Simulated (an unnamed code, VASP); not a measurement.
# How long does HSE06 take for Ba2TiSnO6?

The system is a crystal of composition Ba2TiSnO6. A run at the HSE06 level (10 atoms, 4×2×4 k mesh) took 62 s in the unnamed code, on one NVIDIA H100 GPU and 2 threads of an AMD EPYC 7R13 (Zen 3).

Cell: 10 atoms, space group Pmm2, edges of 4.064, 8.084 and 4.125 Å, angles of 90°, 13.55 Å³ per atom. Single points with forces, stress and bands on a path, computed with the unnamed code. Settings: no spin polarisation.

| Method | Basis | k mesh | Gap (eV) | Pressure (GPa) | Largest force (eV/Å) | Wall time | Hardware | Notes |
| --- | --- | --- | --- | --- | --- | --- | --- | --- |
| PBE | PAW, 420 eV | 6×4×6 | 2.13 | 4.0 | 0.129 | 28 s | 2 threads, AMD EPYC 7R13 (Zen 3) |  |
| r²SCAN | PAW, 500 eV | 6×4×6 | 2.71 | 0.0 | 0.004 | 35 s | 2 threads, AMD EPYC 7R13 (Zen 3) | also fields on a grid |
| HSE06 | PAW, 420 eV | 4×2×4 | 3.67 | −1.6 | 0.307 | 62 s | 1 × NVIDIA H100 + 2 threads, AMD EPYC 7R13 (Zen 3) | also fields on a grid |
| PBE0 | PAW, 420 eV | 4×2×4 | 4.41 | −1.7 | 0.314 | 52 s | 1 × NVIDIA H100 + 2 threads, AMD EPYC 7R13 (Zen 3) | also fields on a grid |

No ratio to PBE is drawn for r²SCAN, HSE06 or PBE0, since the runs differ in hardware or settings.

Starting cell: 10 atoms, space group Pmm2, edges of 4.098, 8.141 and 4.179 Å, angles of 90°, 13.94 Å³ per atom. Relaxation of cell and atoms, computed with VASP 6.6.1. Settings: plane waves to 660 eV with PAW (Ba_sv, O, Sn_d, Ti_sv); a 6×4×6 k mesh; no spin polarisation. r²SCAN result: relaxed volume 13.67 Å³/atom, gap 2.58 eV.

r²SCAN includes a first relaxation with PBE.

Each step of the r²SCAN (VASP) run was launched with `mpirun -np 1 vasp_std > vasp.out`.

Times are wall-clock times, each measured once on a shared host, where other jobs can slow it. Other jobs may have used the GPU too. The unnamed code was a development build of December 2026, and later builds may differ in speed. Gaps are read on the k mesh, which can miss the band edges. Results belong to these settings; their convergence is not shown here.
